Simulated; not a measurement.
# Timings for RbK2YI6: PBE and r²SCAN

The system is a crystal of composition RbK2YI6. A run at the r²SCAN level (10 atoms, 4×4×4 k mesh) finished in 2.2 min, on 2 threads of an AMD EPYC (Zen 3).

Cell: 10 atoms, space group Fm-3m, edges of 9.174 Å, angles of 60°, 54.59 Å³ per atom. Single points with forces, stress, Bader charges and fields on a grid, run with an electronic-structure code. Settings: plane waves to 500 eV with PAW; a 4×4×4 k mesh; no spin polarisation. Each one ran with 2 threads of an AMD EPYC (Zen 3).
- PBE: 1.8 min; gap 3.13 eV, pressure −0.1 GPa, largest force 0.040 eV/Å
- r²SCAN: 2.2 min; gap 3.78 eV, pressure −0.3 GPa, largest force 0.023 eV/Å

No ratio is drawn from the two times, since the runs differ in settings. From PBE to r²SCAN the gap goes from 3.13 to 3.78 eV.

The r²SCAN run was launched with `dft run input.yaml --threads 2 --pin off --max-ram 4096MiB --backend cpu --events-out ev --progress --plain --runs-dir out`.

Times are wall-clock times, each measured once on a host shared with other jobs, which makes it rough. The times of the program are those of a development build of December 2026. Gaps are read on the k mesh, which can miss the band edges. The results hold for the settings shown, and need not be converged.
